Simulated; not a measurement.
# The cost of calculations on CuSiH3Cl

CuSiH3Cl has 6 atoms, and is taken here with a charge of +1 and with spin multiplicity 1. A run at the CCSD(T)/def2-TZVPPD level (217 basis functions) took 50 s, on 4 threads of an Arm Neoverse V1. Every run below took under a minute.

Neighbour distances: Cu–Cl 2.20 Å, Si–Cl 2.17 Å, Si–H 1.47 Å. Single points, computed with an electronic-structure code. Hardware for each run: 4 threads of an Arm Neoverse V1.

| Method | Basis | Energy (hartree) | Correlation energy (hartree) | Wall time | Notes |
| --- | --- | --- | --- | --- | --- |
| PBE-D4 | def2-TZVPPD (217 functions) | −2391.22738 | – | 2.1 s |  |
| revPBE-D4 | def2-TZVPPD (217 functions) | −2391.58114 | – | 2.0 s |  |
| B97M-V | def2-TZVPPD (217 functions) | −2391.27612 | – | 8.5 s |  |
| r²SCAN-D4 | def2-TZVPPD (217 functions) | −2391.73934 | – | 4.2 s |  |
| HF | STO-3G (39 functions) | −2362.11449 | – | 1.1 s |  |
| B3LYP-D4 | def2-TZVPPD (217 functions) | −2391.91263 | – | 3.0 s |  |
| HSE06-D4 | def2-TZVPPD (217 functions) | −2391.28372 | – | 3.0 s |  |
| ωB97M-V | def2-TZVPPD (217 functions) | −2391.67935 | – | 8.0 s |  |
| B2PLYP | def2-TZVPPD (217 functions) | −2391.28945 | – | 4.8 s | 19 frozen orbitals |
| MP2 | def2-QZVPPD (354 functions) | −2389.87657 | −0.84794 | 11 s | 19 frozen orbitals |
| CCSD(T) | def2-TZVPPD (217 functions) | −2389.76377 | −0.79748 | 50 s | 19 frozen orbitals |

At the same numerical settings on the same kind of machine, ωB97M-V/def2-TZVPPD took about 3.9 times as long as PBE-D4/def2-TZVPPD, B2PLYP/def2-TZVPPD about 2.3 times and CCSD(T)/def2-TZVPPD about 24 times. No ratio to PBE-D4/def2-TZVPPD is drawn for MP2/def2-QZVPPD, since the runs differ in settings.

The CCSD(T)/def2-TZVPPD run was launched with `dft run in.yaml --threads 4 --pin off --events-out ev --progress --plain --max-ram 9574MiB`.

Each time is the wall time of a single run on a shared host, where other jobs can slow it. The times of the program are those of a development build of December 2026. Unless noted, its times include a search for a lower state from other starts. Results belong to these settings; their convergence is not shown here.
